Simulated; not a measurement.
Si2NH5: results and run times by method

Si2NH5 has 8 atoms, and is taken here as neutral and with spin multiplicity 1. A run at the r²SCAN-D4/def2-SVP level (75 basis functions) took 1.9 s, on 1 thread of an Arm Neoverse V2.

Neighbour distances: Si–N 1.60 to 1.70 Å, Si–H 1.47 Å. No bond of normal length joins Si2NH3, H and H, which come within 0.78 Å. Single points, run with an electronic-structure code. Hardware for each run: 1 thread of an Arm Neoverse V2.

Method     Basis                    Energy (hartree)  Wall time  Notes
r²SCAN-D4  def2-SVP (75 functions)  −636.39452        1.9 s      no search from other starts
HF         STO-3G (28 functions)    −627.77434        0.12 s

No cost ratio is given, since the runs differ in settings.

The r²SCAN-D4/def2-SVP run was launched with:
    dft run input.yaml --threads 1 --pin off --max-ram 2610MiB --events-out events.jsonl --progress --plain --runs-dir runs

Times are wall-clock times, each measured once on a shared host, where other jobs can slow it. The program was a development build of December 2026, and later builds may differ in speed. Unless noted, its times include a search for a lower state from other starts. Results belong to these settings; their convergence is not shown here.
